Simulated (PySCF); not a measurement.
# What OLYP and PBE0 cost for C6H13FO

C6H13FO (SMILES CC(C)C(F)C(C)O) has 21 atoms, and is taken here as neutral and with spin multiplicity 1. An NMR calculation at the PBE0/pcSseg-1 level (201 basis functions) finished in 28 s in PySCF, on 1 thread of an Arm Neoverse V2. Every run below took under a minute.

Neighbour distances include: C–F 1.39 Å, C–O 1.40 Å, C–C 1.53 to 1.54 Å, O–H 0.97 Å. NMR calculations, run with PySCF 2.14.0 (with in-house routines). Settings: density fitting. Hardware for each run: 1 thread of an Arm Neoverse V2.
- OLYP (cc-pVDZ, 177 functions): 36 s; mean C shielding 149.2 ppm, mean H shielding 30.14 ppm, HOMO–LUMO gap 6.61 eV
- CAM-B3LYP (cc-pVDZ, 177 functions): 28 s; mean C shielding 153.5 ppm, mean H shielding 30.16 ppm, HOMO–LUMO gap 11.48 eV
- PBE0 (pcSseg-1, 201 functions): 28 s; mean C shielding 142.0 ppm, mean H shielding 30.00 ppm, HOMO–LUMO gap 8.96 eV

On like hardware and at like settings, CAM-B3LYP/cc-pVDZ took about 0.78 times as long as OLYP/cc-pVDZ. A ratio under one can come from fewer iterations or a quieter host. No ratio to OLYP/cc-pVDZ is drawn for PBE0/pcSseg-1, since the runs differ in settings.

Times are wall-clock times, each measured once on a shared host, where other jobs can slow it. The results hold for the settings shown, and need not be converged.
